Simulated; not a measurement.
CH2FIn2 at 2 levels of theory: results, times and hardware

CH2FIn2 (SMILES F[CH]([In])[In].[H]) has 6 atoms, and is taken here as neutral and with spin multiplicity 2. A run at the r²SCAN-D4/def2-SVP level (90 basis functions) took 4.5 s, on 2 threads of an Arm Neoverse V2.

Neighbour distances: In–C 2.53 Å, C–F 1.45 Å, C–H 1.11 Å. No bond of normal length joins CHFIn2 and H, which come within 2.39 Å. Single points, run with an electronic-structure code. Settings: unrestricted. Each run used 2 threads of an Arm Neoverse V2.

Method     Basis                    Energy (hartree)  Wall time  Notes
r²SCAN-D4  def2-SVP (90 functions)  −519.30417        4.5 s      no search from other starts; core potential
HF         STO-3G (66 functions)    −11502.14949      8.4 s

No cost ratio is given, since the runs differ in settings.

The r²SCAN-D4/def2-SVP run was launched with:
    dft run input.yaml --threads 2 --pin off --max-ram 4350MiB --events-out events.jsonl --progress --plain --runs-dir runs

Times are wall-clock times, each measured once on a shared host, where other jobs can slow it. The times of the program are those of a development build of December 2026. Unless noted, its times include a search for a lower state from other starts. Results belong to these settings; their convergence is not shown here.
